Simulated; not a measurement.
# How long does r²SCAN take for CsNbNiO2F4?

The system is a crystal of composition CsNbNiO2F4. A run at the r²SCAN level (18 atoms, 4×4×5 k mesh) needed 11 min, on 2 threads of an Arm Neoverse V2.

Cell: 18 atoms, space group C2, edges of 7.430, 7.430 and 7.383 Å, angles of 119.5°, 119.5° and 90.9°, 16.13 Å³ per atom. Single points with forces, stress, populations and field gradients, computed with an electronic-structure code. Settings: a 4×4×5 k mesh; spin-polarised. Each one ran with 2 threads of an Arm Neoverse V2.
- PBE (plane waves to 420 eV with PAW; also fields on a grid): 6.1 min; gap 1.25 eV, pressure 1.0 GPa, largest force 0.579 eV/Å
- r²SCAN (plane waves to 500 eV with PAW): 11 min; gap 2.31 eV, pressure −2.2 GPa, largest force 1.040 eV/Å

No cost ratio is given, since the runs differ in settings. The forces show that the atoms are well away from equilibrium.

The r²SCAN run was launched with `dft run input.yaml --threads 2 --pin off --max-ram 5120MiB --backend cpu --events-out ev --progress --plain --runs-dir out`.

Each time is the wall time of a single run on a shared host, where other jobs can slow it. The program was a development build of December 2026, and later builds may differ in speed. With spin, its times can include a search for a lower state. Gaps are read on the k mesh, which can miss the band edges. The results hold for the settings shown, and need not be converged.
